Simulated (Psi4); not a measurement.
# What PBE and B2PLYP cost for CH3AlO

CH3AlO has 6 atoms, and is taken here as neutral and with spin multiplicity 3, which need not be its ground state. A run at the B2PLYP/def2-TZVP level (117 basis functions) took 31 s in Psi4, on 1 thread of an Intel Xeon 6975P-C (Granite Rapids).

Neighbour distances: Al–C 2.09 Å, C–O 1.13 Å, Al–H 1.54 to 1.58 Å. Single points, computed with Psi4 1.11. Settings: def2-TZVP (117 functions); unrestricted. Each run used 1 thread of an Intel Xeon 6975P-C (Granite Rapids).

| Method | Energy (hartree) | Dipole (D) | Wall time | Notes |
| --- | --- | --- | --- | --- |
| PBE | −357.12726 | 2.38 | 35 s | also forces |
| TPSS | −357.43921 | 2.70 | 70 s | also forces |
| ωB97M-V | −357.31652 | 3.37 | 2.2 min |  |
| B2PLYP | −357.17588 | – | 31 s | 7 frozen orbitals |

At the same numerical settings on the same kind of machine, B2PLYP took about 0.23 times as long as ωB97M-V. A ratio under one can come from fewer iterations or a quieter host.

The B2PLYP run was launched with `psi4 -n 1 job.in job.out`.

Each time is the wall time of a single run on a host shared with other jobs, which makes it rough. Results belong to these settings; their convergence is not shown here.
